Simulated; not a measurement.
# Ga31BAs32: results and run times by method

The system is a supercell of composition Ga31BAs32. A run at the HSE06 level (64 atoms, 1×1×1 shifted k mesh) finished in 66 s, on one NVIDIA GB300 GPU and 8 threads of an Arm Neoverse V2.

Cell: 64 atoms, edges of 11.320 Å, angles of 90°, 22.67 Å³ per atom. Single points with forces, populations and analysis of states, run with an electronic-structure code. Settings: a 1×1×1 shifted k mesh; no spin polarisation; symmetry off. Each run used one NVIDIA GB300 GPU and 8 threads of an Arm Neoverse V2.

| Method | Basis | Gap (eV) | Largest force (eV/Å) | Wall time |
| --- | --- | --- | --- | --- |
| r²SCAN | PAW, 500 eV | 1.64 | 0.145 | 8.9 s |
| HSE06 | PAW, 420 eV | – | 0.051 | 66 s |

No cost ratio is given, since the runs differ in settings. At one k point in this cell, the results of HSE06 may be off.

Each time is the wall time of a single run on a host shared with other jobs, which makes it rough. Other jobs may have used the GPU too. The times of the program are those of a development build of December 2026. Gaps lie between the cell's highest filled and lowest empty level on the k mesh. The results hold for the settings shown, and need not be converged.
